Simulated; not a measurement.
# How long does CCSD(T) take for Cd3?

Cd3 has 3 atoms, and is taken here with a charge of +1 and with spin multiplicity 2. A run at the CCSD(T)/def2-TZVP level (120 basis functions) took 64 s, on 4 threads of an Arm Neoverse V1, building on an earlier run. Every run below took under five minutes.

Neighbour distances: Cd–Cd 3.33 Å. Single points, computed with an electronic-structure code. Settings: def2-TZVP (120 functions); unrestricted; core potential. Hardware for each run: 4 threads of an Arm Neoverse V1.
- PBE (no search from other starts; started from an earlier run): 2.2 s; energy −503.09704 hartree
- r²SCAN (no search from other starts; started from an earlier run): 11 s; energy −503.24201 hartree
- PBE0: 15 s; energy −503.05805 hartree
- CCSD(T) (no frozen orbitals; no search from other starts; started from an earlier run): 64 s; energy −501.83154 hartree, correlation energy −1.42034 hartree

No ratio to PBE is drawn for r²SCAN, PBE0 or CCSD(T), because of different settings or a start from an earlier run. ⟨S²⟩ of the unrestricted determinant reaches 0.96, against 0.75 for a pure spin state.

The CCSD(T) run was launched with `dft run in.yaml --threads 4 --pin off --events-out ev --progress --plain --max-ram 3916MiB`.

Each time is the wall time of a single run on a shared host, where other jobs can slow it. The program was a development build of December 2026, and later builds may differ in speed. Unless noted, its times include a search for a lower state from other starts. Results belong to these settings; their convergence is not shown here.
